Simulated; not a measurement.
# BHF3 at 2 levels of theory: results, times and hardware

BHF3 has 5 atoms, and is taken here as neutral and with spin multiplicity 2. A geometry optimisation at the BHLYP/6-31G* level (62 basis functions) finished in 17 s, on 1 thread of an Arm Neoverse V2. Every run below took under a minute.

Neighbour distances at the start: B–F 1.30 to 1.31 Å. No bond of normal length joins BF3 and H, which come within 2.13 Å. Geometry optimisation, computed with an electronic-structure code. Settings: 6-31G* (62 functions); unrestricted. BHLYP took 17 s on 1 thread of an Arm Neoverse V2. Result: energy −324.93895 hartree, dipole 0.01 D.

Neighbour distances at the start: B–F 1.32 Å. No bond of normal length joins BF3 and H, which come within 2.13 Å. Geometry optimisation, run with an electronic-structure code. Settings: def2-SVP (61 functions); unrestricted. PBE took 33 s on 1 thread of an Intel Xeon at 2.5 GHz (Skylake/Cascade Lake). Result: energy −324.48763 hartree, dipole 0.01 D.

The BHLYP/6-31G* run was launched with `dft run input.yaml --threads 1 --pin off --max-ram 2048MiB --backend cpu --events-out ev --progress --plain --runs-dir out`.

Times are wall-clock times, each measured once on a shared host, where other jobs can slow it. The times of the program are those of a development build of December 2026. Unless noted, its times include a search for a lower state from other starts. Results belong to these settings; their convergence is not shown here.
